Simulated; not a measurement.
# How long does r²SCAN take for AlGeSbH3F?

AlGeSbH3F has 7 atoms, and is taken here as neutral and with spin multiplicity 1. A run at the r²SCAN-D4/def2-SVP level (105 basis functions) finished in 1.9 s, on 2 threads of an Intel Xeon Platinum 8375C (Ice Lake). Every run below took under ten seconds.

Neighbour distances: Ge–Sb 2.60 Å, Al–Ge 2.71 Å, Al–F 1.65 Å, Al–H 1.54 to 1.71 Å. Single points, run with an electronic-structure code. Each run used 2 threads of an Intel Xeon Platinum 8375C (Ice Lake).

| Method | Basis | Energy (hartree) | Wall time | Notes |
| --- | --- | --- | --- | --- |
| r²SCAN-D4 | def2-SVP (105 functions) | −2660.93430 | 1.9 s | no search from other starts; core potential |
| HF | STO-3G (62 functions) | −8641.81634 | 1.3 s |  |

No ratio is drawn from the two times, since the runs differ in settings.

The r²SCAN-D4/def2-SVP run was launched with `dft run input.yaml --threads 2 --pin off --max-ram 4350MiB --events-out events.jsonl --progress --plain --runs-dir runs`.

Times are wall-clock times, each measured once on a host shared with other jobs, which makes it rough. The program was a development build of December 2026, and later builds may differ in speed. Unless noted, its times include a search for a lower state from other starts. The results hold for the settings shown, and need not be converged.
